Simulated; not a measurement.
# What PBE and RPA@PBE cost for In6

In6 has 6 atoms, and is taken here with a charge of −1 and with spin multiplicity 2. A run at the RPA@PBE/def2-SVPD level (192 basis functions) needed 23 s, on 4 threads of an Arm Neoverse V2, building on an earlier run. Every run below took under five minutes.

Neighbour distances: In–In 2.87 to 3.23 Å. Single points, run with an electronic-structure code. Settings: unrestricted; no search from other starts. Hardware for each run: 4 threads of an Arm Neoverse V2.
- PBE-D4 (def2-SVPD, 192 functions; core potential; started from an earlier run): 10 s; energy −1141.09577 hartree
- r²SCAN-D4 (def2-TZVPD, 336 functions; core potential; started from an earlier run; also forces): 57 s; energy −1141.50867 hartree
- HF (STO-3G, 162 functions): 70 s; energy −34097.07917 hartree
- PBE0-D4 (def2-SVPD, 192 functions; core potential; started from an earlier run): 21 s; energy −1141.06046 hartree
- MP2 (def2-SVPD, 192 functions; 24 frozen orbitals; core potential; started from an earlier run): 23 s; energy −1135.94619 hartree, correlation energy −0.54064 hartree
- RPA@PBE (def2-SVPD, 192 functions; 24 frozen orbitals; core potential; started from an earlier run): 23 s; energy −1136.22909 hartree, correlation energy −0.91499 hartree

No ratio to PBE-D4/def2-SVPD is drawn for the higher levels, because of different settings or a start from an earlier run. The highest filled level lies above zero in at least one run, where the extra charge is then held only by the finite basis. ⟨S²⟩ of the unrestricted determinant reaches 3.37, against 0.75 for a pure spin state.

The RPA@PBE/def2-SVPD run was launched with `dft run in.yaml --threads 4 --pin off --events-out ev --progress --plain --max-ram 6963MiB`.

Each time is the wall time of a single run on a shared host, where other jobs can slow it. The program was a development build of December 2026, and later builds may differ in speed. The results hold for the settings shown, and need not be converged.
